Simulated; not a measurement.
Timings for SnNH4OCl3: HF and B3LYP

SnNH4OCl3 has 10 atoms, and is taken here as neutral and with spin multiplicity 1. A geometry optimisation at the B3LYP/def2-SVP level (128 basis functions) needed 44 s, on 4 threads of an Arm Neoverse V2. Every run below took under a minute.

Neighbour distances at the start include: Sn–Cl 2.35 Å, Sn–O 1.97 Å, Sn–N 2.09 Å, Cl–H 1.34 Å. No bond of normal length joins SnNH3OCl2 and HCl, which come within 2.25 Å. Geometry optimisation, computed with an electronic-structure code. Settings: def2-SVP (128 functions); core potential. B3LYP took 44 s on 4 threads of an Arm Neoverse V2. Result: energy −1726.97463 hartree, dipole 3.58 D.

Neighbour distances at the start include: Sn–Cl 2.32 to 2.33 Å, Sn–O 1.93 Å, Sn–N 2.07 Å, Cl–H 1.33 Å. No bond of normal length joins SnNH3OCl2 and HCl, which come within 2.26 Å. Geometry optimisation, computed with an electronic-structure code. Settings: def2-SVP (128 functions); core potential. HF took 17 s on 2 threads of an AMD EPYC 9R45 (Zen 5). Result: energy −1723.07013 hartree, dipole 3.40 D.

The B3LYP run was launched with:
    dft run input.yaml --threads 4 --pin off --max-ram 5120MiB --backend cpu --events-out ev --progress --plain --runs-dir out

Times are wall-clock times, each measured once on a host shared with other jobs, which makes it rough. The program was a development build of December 2026, and later builds may differ in speed. Unless noted, its times include a search for a lower state from other starts. The results hold for the settings shown, and need not be converged.
